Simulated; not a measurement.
# CHClF3Si: results and run times by method

CHClF3Si (SMILES FC(F)(F)[SiH+]Cl) has 7 atoms, and is taken here with a charge of +1 and with spin multiplicity 1. A run at the r²SCAN-D4/def2-SVP level (97 basis functions) needed 1.8 s, on 1 thread of an Intel Xeon 6975P-C (Granite Rapids).

Neighbour distances: Si–Cl 1.92 Å, Si–C 2.01 Å, C–F 1.33 Å, Si–H 1.46 Å. Single points, computed with an electronic-structure code. Hardware for each run: 1 thread of an Intel Xeon 6975P-C (Granite Rapids).

| Method | Basis | Energy (hartree) | HOMO–LUMO gap (eV) | Wall time | Notes |
| --- | --- | --- | --- | --- | --- |
| r²SCAN-D4 | def2-SVP (97 functions) | −1086.91204 | 3.58 | 1.8 s | no search from other starts |
| HF | STO-3G (39 functions) | −1072.05188 | – | 0.30 s |  |

No cost ratio is given, since the runs differ in settings.

The r²SCAN-D4/def2-SVP run was launched with `dft run input.yaml --threads 1 --pin off --max-ram 2610MiB --events-out events.jsonl --progress --plain --runs-dir runs`.

Times are wall-clock times, each measured once on a shared host, where other jobs can slow it. The times of the program are those of a development build of December 2026. Unless noted, its times include a search for a lower state from other starts. The results hold for the settings shown, and need not be converged.
